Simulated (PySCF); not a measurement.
# Timings for C3H6NPSe: CAM-B3LYP and PBE0

C3H6NPSe (SMILES C[PH](=[Se])CC#N) has 12 atoms, and is taken here as neutral and with spin multiplicity 1. An NMR calculation at the PBE0/pcSseg-1 level (163 basis functions) needed 24 s in PySCF, on 1 thread of an Arm Neoverse V2. Every run below took under a minute.

Neighbour distances include: P–Se 2.09 Å, C–P 1.80 to 1.91 Å, C–N 1.15 Å, C–C 1.46 Å. TDDFT calculation with polarisability and fields on a grid, run with PySCF 2.14.0 (with in-house routines). Settings: def2-SVPD (193 functions); density fitting. CAM-B3LYP (5 singlets and 2 triplets) took 37 s on 1 thread of an Arm Neoverse V2. Result: lowest singlet excitation 4.54 eV, HOMO–LUMO gap 7.87 eV.

The geometry is the same as above. NMR calculation with field gradients and fields on a grid, computed with PySCF 2.14.0 (with in-house routines). Settings: pcSseg-1 (163 functions); density fitting. PBE0 took 24 s on 1 thread of an Arm Neoverse V2. Result: mean C shielding 128.3 ppm, mean H shielding 28.25 ppm, HOMO–LUMO gap 5.65 eV.

Each time is the wall time of a single run on a host shared with other jobs, which makes it rough. Results belong to these settings; their convergence is not shown here.
